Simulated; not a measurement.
# How long does MP2 take for C6H14S?

C6H14S has 21 atoms, and is taken here with a charge of +1 and with spin multiplicity 2. A run at the MP2/def2-QZVPP level (832 basis functions) took 21 s, on one NVIDIA H100 GPU and 2 threads of an AMD EPYC 7R13 (Zen 3). Every run below took under a minute.

Neighbour distances: C–S 1.80 to 1.81 Å, C–C 1.52 Å, C–H 1.09 to 1.10 Å. Single points, run with an electronic-structure code. Settings: unrestricted. Hardware for each run: one NVIDIA H100 GPU and 2 threads of an AMD EPYC 7R13 (Zen 3).

| Method | Basis | Energy (hartree) | Correlation energy (hartree) | Wall time | Notes |
| --- | --- | --- | --- | --- | --- |
| PBE-D4 | def2-TZVPP (424 functions) | −634.56953 | – | 8.0 s |  |
| r²SCAN-D4 | def2-TZVPP (424 functions) | −634.89327 | – | 7.5 s |  |
| B3LYP-D4 | def2-TZVPP (424 functions) | −635.11936 | – | 5.5 s |  |
| PBE0-D4 | def2-TZVPP (424 functions) | −634.64537 | – | 6.0 s |  |
| ωB97M-V | def2-TZVPP (424 functions) | −634.89392 | – | 13 s |  |
| B2PLYP | def2-TZVPP (424 functions) | −634.70231 | – | 12 s | 11 frozen orbitals |
| MP2 | def2-TZVPP (424 functions) | −633.92159 | −1.19306 | 6.0 s | 11 frozen orbitals |
| MP2 | def2-QZVPP (832 functions) | −634.02254 | −1.27137 | 21 s | 11 frozen orbitals |

No ratio to PBE-D4/def2-TZVPP is drawn for the higher levels, because of different settings or searches for a lower state. A busy host probably lengthened the run of ωB97M-V/def2-TZVPP.

The MP2/def2-QZVPP run was launched with `dft run in.yaml --threads 2 --pin off --events-out ev --progress --plain --max-ram 22528MiB --backend cuda --devices 0, --max-vram 18GiB`.

Times are wall-clock times, each measured once on a shared host, where other jobs can slow it. Other jobs may have used the GPU too. The times of the program are those of a development build of December 2026. Unless noted, its times include a search for a lower state from other starts. Results belong to these settings; their convergence is not shown here.
